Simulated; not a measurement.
# How long does r²SCAN take for C3H3LiO?

C3H3LiO (SMILES [Li][O]C1C=C1) has 8 atoms, and is taken here as neutral and with spin multiplicity 1. A run at the r²SCAN-D4/def2-SVP level (80 basis functions) needed 2.8 s, on 2 threads of an Intel Xeon at 2.5 GHz (Skylake/Cascade Lake).

Neighbour distances: C–O 1.36 Å, C–C 1.31 to 1.50 Å, Li–O 1.54 Å, C–H 1.07 to 1.09 Å. Single points, run with an electronic-structure code. Each one ran with 2 threads of an Intel Xeon at 2.5 GHz (Skylake/Cascade Lake).

| Method | Basis | Energy (hartree) | HOMO–LUMO gap (eV) | Wall time | Notes |
| --- | --- | --- | --- | --- | --- |
| r²SCAN-D4 | def2-SVP (80 functions) | −198.53701 | 3.18 | 2.8 s | no search from other starts |
| HF | STO-3G (28 functions) | −195.04333 | – | 0.66 s |  |

No cost ratio is given, since the runs differ in settings.

The r²SCAN-D4/def2-SVP run was launched with `dft run input.yaml --threads 2 --pin off --max-ram 4350MiB --events-out events.jsonl --progress --plain --runs-dir runs`.

Times are wall-clock times, each measured once on a shared host, where other jobs can slow it. The program was a development build of December 2026, and later builds may differ in speed. Unless noted, its times include a search for a lower state from other starts. The results hold for the settings shown, and need not be converged.
